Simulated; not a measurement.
# What PBE and MP2 cost for C5H4Cl3ITi

C5H4Cl3ITi has 14 atoms, and is taken here as neutral and with spin multiplicity 1. A run at the MP2/def2-SVP level (201 basis functions) needed 15 s, on 6 threads of an AMD EPYC, building on an earlier run. Every run below took under five minutes.

Neighbour distances include: C–I 2.09 Å, Ti–Cl 2.21 to 2.22 Å, Ti–C 2.36 to 2.38 Å, C–C 1.42 to 1.43 Å. Single points, run with an electronic-structure code. Settings: no search from other starts. Hardware for each run: 6 threads of an AMD EPYC.

| Method | Basis | Energy (hartree) | Correlation energy (hartree) | HOMO–LUMO gap (eV) | Dipole (D) | Wall time | Notes |
| --- | --- | --- | --- | --- | --- | --- | --- |
| PBE-D4 | def2-TZVP (385 functions) | −2720.05094 | – | 2.48 | – | 21 s | core potential; started from an earlier run |
| r²SCAN-D4 | def2-TZVP (385 functions) | −2720.96603 | – | 2.73 | 3.99 | 38 s | core potential; started from an earlier run; also forces |
| HF | STO-3G (101 functions) | −9243.95753 | – | 12.64 | – | 3.5 s |  |
| PBE0-D4 | def2-TZVP (385 functions) | −2720.20030 | – | 4.40 | – | 48 s | core potential; started from an earlier run |
| r²SCAN0-D4 | def2-TZVP (385 functions) | −2720.86264 | – | 4.58 | – | 55 s | core potential; started from an earlier run |
| ωB97M-V | def2-TZVP (385 functions) | −2720.83512 | – | 8.50 | – | 81 s | core potential; started from an earlier run |
| MP2 | def2-SVP (201 functions) | −2716.24695 | −1.53791 | – | – | 15 s | 29 frozen orbitals; core potential; started from an earlier run |

No ratio to PBE-D4/def2-TZVP is drawn for the higher levels, because of different settings or a start from an earlier run.

The MP2/def2-SVP run was launched with `dft run in.yaml --threads 6 --pin off --events-out ev --progress --plain --max-ram 7833MiB`.

Each time is the wall time of a single run on a host shared with other jobs, which makes it rough. The program was a development build of December 2026, and later builds may differ in speed. Results belong to these settings; their convergence is not shown here.
